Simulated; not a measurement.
# CH4BOS at 6 levels of theory: results, times and hardware

CH4BOS has 8 atoms, and is taken here with a charge of +1 and with spin multiplicity 1. A run at the CCSD(T)/def2-TZVPP level (191 basis functions) took 40 s, on 2 threads of an Arm Neoverse V2. Every run below took under a minute.

Neighbour distances include: C–S 1.54 Å, B–O 1.28 Å, O–H 0.97 Å, C–H 1.09 to 1.26 Å. Single points, run with an electronic-structure code. Settings: def2-TZVPP (191 functions). Each one ran with 2 threads of an Arm Neoverse V2.
- PBE-D4: 1.6 s; energy −538.18667 hartree
- r²SCAN-D4: 3.3 s; energy −538.41879 hartree
- B3LYP-D4: 2.4 s; energy −538.55649 hartree
- PBE0-D4: 2.3 s; energy −538.21574 hartree, HOMO–LUMO gap 4.85 eV
- ωB97M-V: 7.0 s; energy −538.43893 hartree
- CCSD(T) (8 frozen orbitals): 40 s; energy −537.76259 hartree, correlation energy −0.73720 hartree

With matching settings and hardware, r²SCAN-D4 took about 2.1 times as long as PBE-D4, ωB97M-V about 4.4 times and CCSD(T) about 25 times.

The CCSD(T) run was launched with `dft run in.yaml --threads 2 --pin off --events-out ev --progress --plain --max-ram 4352MiB`.

Times are wall-clock times, each measured once on a host shared with other jobs, which makes it rough. The program was a development build of December 2026, and later builds may differ in speed. Unless noted, its times include a search for a lower state from other starts. The results hold for the settings shown, and need not be converged.
